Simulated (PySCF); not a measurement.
# C2H8B3N3O at 2 levels of theory: results, times and hardware

C2H8B3N3O (SMILES CC(=O)N1BNBNB1) has 17 atoms, and is taken here as neutral and with spin multiplicity 1. A TDDFT calculation at the PBE0/def2-SVPD level (247 basis functions) took 51 s in PySCF, on 1 thread of an Intel Xeon Platinum 8488C (Sapphire Rapids). Every run below took under a minute.

Neighbour distances include: C–O 1.21 Å, C–N 1.40 Å, C–C 1.51 Å, B–N 1.41 to 1.45 Å. TDDFT calculations with polarisability, run with PySCF 2.14.0 (with in-house routines). Settings: density fitting. Hardware for each run: 1 thread of an Intel Xeon Platinum 8488C (Sapphire Rapids).

| Method | Basis | Lowest singlet excitation (eV) | HOMO–LUMO gap (eV) | Wall time | Notes |
| --- | --- | --- | --- | --- | --- |
| BP86 | MINI (53 functions) | 3.83 | 3.63 | 10 s | 6 singlets and 2 triplets; Tamm–Dancoff |
| PBE0 | def2-SVPD (247 functions) | 4.86 | 6.77 | 51 s | 6 singlets and 2 triplets; also fields on a grid |

No ratio is drawn from the two times, since the runs differ in settings.

Each time is the wall time of a single run on a shared host, where other jobs can slow it. The results hold for the settings shown, and need not be converged.
